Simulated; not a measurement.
# How long does r²SCAN take for C4H5F3O2?

C4H5F3O2 (SMILES CC(C=O)OC(F)(F)F) has 14 atoms, and is taken here as neutral and with spin multiplicity 1. A run at the r²SCAN-D4/def2-SVP level (151 basis functions) needed 2.0 s, on 4 threads of an Arm Neoverse V1. Every run below took under ten seconds.

Neighbour distances: C–F 1.32 to 1.35 Å, C–O 1.19 to 1.44 Å, C–C 1.52 to 1.53 Å, C–H 1.09 to 1.10 Å. Single points, computed with an electronic-structure code. Each run used 4 threads of an Arm Neoverse V1.
- r²SCAN-D4 (def2-SVP, 151 functions; no search from other starts): 2.0 s; energy −604.66715 hartree
- HF (STO-3G, 50 functions): 0.22 s; energy −594.32407 hartree

No ratio is drawn from the two times, since the runs differ in settings.

The r²SCAN-D4/def2-SVP run was launched with `dft run input.yaml --threads 4 --pin off --max-ram 7830MiB --events-out events.jsonl --progress --plain --runs-dir runs`.

Each time is the wall time of a single run on a shared host, where other jobs can slow it. The times of the program are those of a development build of December 2026. Unless noted, its times include a search for a lower state from other starts. The results hold for the settings shown, and need not be converged.
